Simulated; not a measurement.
# The cost of calculations on C6H6N4Ni

C6H6N4Ni has 17 atoms, and is taken here as neutral and with spin multiplicity 3, which need not be its ground state. A run at the RPA@PBE/def2-TZVP level (391 basis functions) took 15 s, on one NVIDIA H100 GPU and 2 threads of an AMD EPYC 7R13 (Zen 3), building on an earlier run. Every run below took under five minutes.

Neighbour distances: Ni–C 1.89 to 1.91 Å, C–N 1.18 to 1.41 Å, C–H 1.11 Å. Single points, run with an electronic-structure code. Settings: def2-TZVP (391 functions); unrestricted; no search from other starts; started from an earlier run. Hardware for each run: one NVIDIA H100 GPU and 2 threads of an AMD EPYC 7R13 (Zen 3).

| Method | Energy (hartree) | Correlation energy (hartree) | Wall time | Notes |
| --- | --- | --- | --- | --- |
| PBE-D4 | −1958.93300 | – | 12 s |  |
| r²SCAN-D4 | −1959.43095 | – | 12 s |  |
| HF | −1955.44524 | – | 22 s |  |
| PBE0-D4 | −1958.90421 | – | 26 s |  |
| r²SCAN0-D4 | −1959.28739 | – | 63 s |  |
| PBE-QIDH | −1958.62263 | – | 20 s | 15 frozen orbitals |
| RPA@PBE | −1958.71981 | −3.58164 | 15 s | 15 frozen orbitals |

No ratio to PBE-D4 is drawn for the higher levels, because of a start from an earlier run.

The RPA@PBE run was launched with `dft run in.yaml --threads 2 --pin off --events-out ev --progress --plain --max-ram 22528MiB --backend cuda --devices 0, --max-vram 18GiB`.

Times are wall-clock times, each measured once on a host shared with other jobs, which makes it rough. Other jobs may have used the GPU too. The program was a development build of December 2026, and later builds may differ in speed. Results belong to these settings; their convergence is not shown here.
